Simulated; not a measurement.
# How long does r²SCAN take for Hf2As?

The system is a crystal of composition Hf2As. A relaxation of cell and atoms at the r²SCAN level (6 atoms, 4×4×4 k mesh) needed 6.3 min, on 1 thread of an Arm Neoverse V2.

Starting cell: 6 atoms, space group Fd-3m, edges of 6.112 Å, angles of 60°, 26.91 Å³ per atom. Relaxation of cell and atoms, run with an electronic-structure code. Settings: plane waves to 500 eV with PAW; a 4×4×4 k mesh; no spin polarisation. r²SCAN took 6.3 min on 1 thread of an Arm Neoverse V2. Result: relaxed volume 64.19 Å³/atom, no gap.

Starting cell: 6 atoms, space group Fd-3m, edges of 5.550 Å, angles of 60°, 20.15 Å³ per atom. Relaxation of cell and atoms, computed with an electronic-structure code. Settings: plane waves to 420 eV with PAW; a 4×4×4 k mesh; no spin polarisation. PBE took 30 s on 1 thread of an Intel Xeon Platinum 8488C (Sapphire Rapids). Result: relaxed volume 21.84 Å³/atom, no gap.

The r²SCAN run was launched with `dft run input.yaml --threads 1 --pin off --max-ram 2560MiB --backend cpu --events-out ev --progress --plain --runs-dir out`.

Times are wall-clock times, each measured once on a shared host, where other jobs can slow it. The times of the program are those of a development build of December 2026. Results belong to these settings; their convergence is not shown here.
